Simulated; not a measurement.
# Ga33P31: results and run times by method

The system is a supercell of composition Ga33P31 with a charge of +1 per cell. A run at the HSE06 level (64 atoms, 1×1×1 shifted k mesh) needed 69 s, on one NVIDIA GB300 GPU and 8 threads of an Arm Neoverse V2. Every run below took under five minutes.

Cell: 64 atoms, edges of 10.877 Å, angles of 90°, 20.11 Å³ per atom. Single point with forces, populations and analysis of states, computed with an electronic-structure code. Settings: plane waves to 420 eV with PAW; a 1×1×1 shifted k mesh; spin-polarised; symmetry off. HSE06 took 69 s on one NVIDIA GB300 GPU and 8 threads of an Arm Neoverse V2. Result: largest force 0.388 eV/Å.

At one k point in this cell, the results of HSE06 may be off.

Starting cell: 64 atoms, edges of 10.877 Å, angles of 90°, 20.11 Å³ per atom. Its atoms' positions may differ from those above. Relaxation of the atoms, computed with an electronic-structure code. Further output: populations. Settings: plane waves to 420 eV with PAW; a 1×1×1 shifted k mesh; spin-polarised; symmetry off. PBEsol took 14 s on one NVIDIA GB300 GPU and 8 threads of an Arm Neoverse V2. Result: gap 0.24 eV, net moment 1.00 μB.

The HSE06 run was launched with `dft run in.yaml --threads 8 --pin off --max-ram 118750MiB --runs-dir r --events-out ev --progress --plain --backend cuda --devices 0,`.

Times are wall-clock times, each measured once on a host shared with other jobs, which makes it rough. Other jobs may have used the GPU too. The times of the program are those of a development build of December 2026. With spin, its times can include a search for a lower state. Gaps lie between the cell's highest filled and lowest empty level on the k mesh. The results hold for the settings shown, and need not be converged.
